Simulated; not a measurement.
# C4H20N4NiO2: results and run times by method

C4H20N4NiO2 has 31 atoms, and is taken here with a charge of +1 and with spin multiplicity 2. A run at the PBE0-D4/def2-TZVP level (475 basis functions) needed 7.0 s, on one NVIDIA H100 GPU and 2 threads of an AMD EPYC 7R13 (Zen 3), building on an earlier run.

Neighbour distances include: Ni–O 2.27 Å, Ni–N 2.04 to 2.28 Å, C–N 1.47 to 1.48 Å, C–C 1.53 Å. No bond of normal length joins C4H18N4NiO and H2O, which come within 1.73 Å. Single points, run with an electronic-structure code. Settings: def2-TZVP (475 functions); unrestricted; no search from other starts; density fitting; started from an earlier run. Each one ran with one NVIDIA H100 GPU and 2 threads of an AMD EPYC 7R13 (Zen 3).
- PBE-D4: 5.5 s; energy −2041.50648 hartree
- PBE0-D4: 7.0 s; energy −2041.53099 hartree

No ratio is drawn from the two times, because of a start from an earlier run. A busy host probably lengthened the runs of PBE-D4 and PBE0-D4.

The PBE0-D4 run was launched with `dft run in.yaml --threads 2 --pin off --events-out ev --progress --plain --max-ram 22528MiB --backend cuda --devices 0, --max-vram 18GiB`.

Each time is the wall time of a single run on a host shared with other jobs, which makes it rough. Other jobs may have used the GPU too. The times of the program are those of a development build of December 2026. Results belong to these settings; their convergence is not shown here.
